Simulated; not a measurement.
The cost of calculations on CH4BrNaSi2

CH4BrNaSi2 has 9 atoms, and is taken here as neutral and with spin multiplicity 1. A run at the r²SCAN-D4/def2-SVP level (117 basis functions) finished in 2.9 s, on 2 threads of an Arm Neoverse V2. Every run below took under ten seconds.

Neighbour distances include: Si–Br 2.78 Å, Na–Br 2.67 Å, Si–Si 2.20 Å, Na–Si 2.85 Å. Single points, computed with an electronic-structure code. Each run used 2 threads of an Arm Neoverse V2.

Method     Basis                     Energy (hartree)  Wall time  Notes
r²SCAN-D4  def2-SVP (117 functions)  −3355.27275       2.9 s      no search from other starts
HF         STO-3G (54 functions)     −3315.40393       0.22 s

No cost ratio is given, since the runs differ in settings.

The r²SCAN-D4/def2-SVP run was launched with:
    dft run input.yaml --threads 2 --pin off --max-ram 4350MiB --events-out events.jsonl --progress --plain --runs-dir runs

Times are wall-clock times, each measured once on a shared host, where other jobs can slow it. The program was a development build of December 2026, and later builds may differ in speed. Unless noted, its times include a search for a lower state from other starts. The results hold for the settings shown, and need not be converged.
